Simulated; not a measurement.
# How long does B3LYP take for WH5F?

WH5F has 7 atoms, and is taken here as neutral and with spin multiplicity 1. A geometry optimisation at the B3LYP-D4/def2-SVP level (71 basis functions) took 68 s, on 1 thread of an Arm Neoverse V2. Every run below took under five minutes.

Neighbour distances at the start: W–F 1.85 Å, W–H 1.72 Å. Geometry optimisations, computed with an electronic-structure code. Settings: core potential.
- PBE (def2-SVP, 71 functions): 39 s on 1 thread of an Arm Neoverse V1; energy −169.72498 hartree, dipole 2.51 D
- r²SCAN (def2-SVP, 71 functions): 64 s on 1 thread of an Arm Neoverse V1; energy −169.75492 hartree, dipole 0.02 D
- HF (def2-TZVP, 101 functions): 18 s on 1 thread of an Arm Neoverse V1; energy −168.67011 hartree, dipole 0.34 D
- B3LYP-D4 (def2-SVP, 71 functions): 68 s on 1 thread of an Arm Neoverse V2; energy −169.81899 hartree, dipole 2.59 D
- PBE0 (def2-SVP, 71 functions): 76 s on 1 thread of an Arm Neoverse V1; energy −169.66505 hartree, dipole 2.65 D
- r²SCANh (def2-SVP, 71 functions): 2.2 min on 1 thread of an Arm Neoverse V1; energy −169.73995 hartree, dipole 2.71 D

No ratio to PBE/def2-SVP is drawn for the higher levels, because of different hardware or possibly different numbers of steps.

The B3LYP-D4/def2-SVP run was launched with `dft run input.yaml --threads 1 --pin off --max-ram 2048MiB --backend cpu --events-out ev --progress --plain --runs-dir out`.

Times are wall-clock times, each measured once on a host shared with other jobs, which makes it rough. The program was a development build of December 2026, and later builds may differ in speed. Unless noted, its times include a search for a lower state from other starts. The results hold for the settings shown, and need not be converged.
